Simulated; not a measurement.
# Timings for C6H10BN: r²SCAN, CCSD(T) and more

C6H10BN (SMILES [BH3-][n+]1ccc(C)cc1) has 18 atoms, and is taken here as neutral and with spin multiplicity 1. A run at the CCSD(T)/def2-SVP level (162 basis functions) finished in 57 s, on 4 threads of an Arm Neoverse V1. Every run below took under a minute.

Neighbour distances include: C–N 1.35 Å, C–C 1.39 to 1.50 Å, B–N 1.60 Å, C–H 1.09 to 1.10 Å. Single points, computed with an electronic-structure code. Each one ran with 4 threads of an Arm Neoverse V1.

| Method | Basis | Energy (hartree) | Correlation energy (hartree) | Wall time | Notes |
| --- | --- | --- | --- | --- | --- |
| MP2 | def2-TZVPP (388 functions) | −313.56504 | −1.29553 | 14 s | 8 frozen orbitals |
| CCSD(T) | def2-SVP (162 functions) | −313.10849 | −1.17851 | 57 s | 8 frozen orbitals |

No ratio is drawn from the two times, since the runs differ in settings.

Another geometry was used too. Neighbour distances include: C–N 1.33 Å, C–C 1.38 to 1.49 Å, B–N 1.56 Å, C–H 1.08 to 1.09 Å. Single point, computed with an electronic-structure code. Settings: def2-SVP (162 functions); no search from other starts. r²SCAN-D4 took 2.3 s on 4 threads of an Arm Neoverse V1. Result: energy −313.84047 hartree.

The CCSD(T)/def2-SVP run was launched with `dft run input.yaml --threads 4 --pin off --max-ram 7830MiB --events-out events.jsonl --progress --plain --runs-dir runs`.

Each time is the wall time of a single run on a host shared with other jobs, which makes it rough. The times of the program are those of a development build of December 2026. Unless noted, its times include a search for a lower state from other starts. Results belong to these settings; their convergence is not shown here.
